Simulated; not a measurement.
# Timings for C3H7BN2Si: HF and r²SCAN

C3H7BN2Si (SMILES Bc1[nH]ncc1[SiH3]) has 14 atoms, and is taken here as neutral and with spin multiplicity 1. A run at the r²SCAN-D4/def2-SVP level (137 basis functions) took 4.5 s, on 2 threads of an AMD EPYC 7R43 (Zen 3). Every run below took under ten seconds.

Neighbour distances include: Si–C 1.87 Å, N–N 1.32 Å, C–N 1.32 to 1.36 Å, C–C 1.40 to 1.41 Å. Single points, run with an electronic-structure code. Hardware for each run: 2 threads of an AMD EPYC 7R43 (Zen 3).
- r²SCAN-D4 (def2-SVP, 137 functions; no search from other starts): 4.5 s; energy −541.89192 hartree, HOMO–LUMO gap 4.01 eV
- HF (STO-3G, 46 functions): 0.39 s; energy −533.72216 hartree

No cost ratio is given, since the runs differ in settings.

The r²SCAN-D4/def2-SVP run was launched with `dft run input.yaml --threads 2 --pin off --max-ram 5220MiB --events-out events.jsonl --progress --plain --runs-dir runs`.

Each time is the wall time of a single run on a shared host, where other jobs can slow it. The program was a development build of December 2026, and later builds may differ in speed. Unless noted, its times include a search for a lower state from other starts. The results hold for the settings shown, and need not be converged.
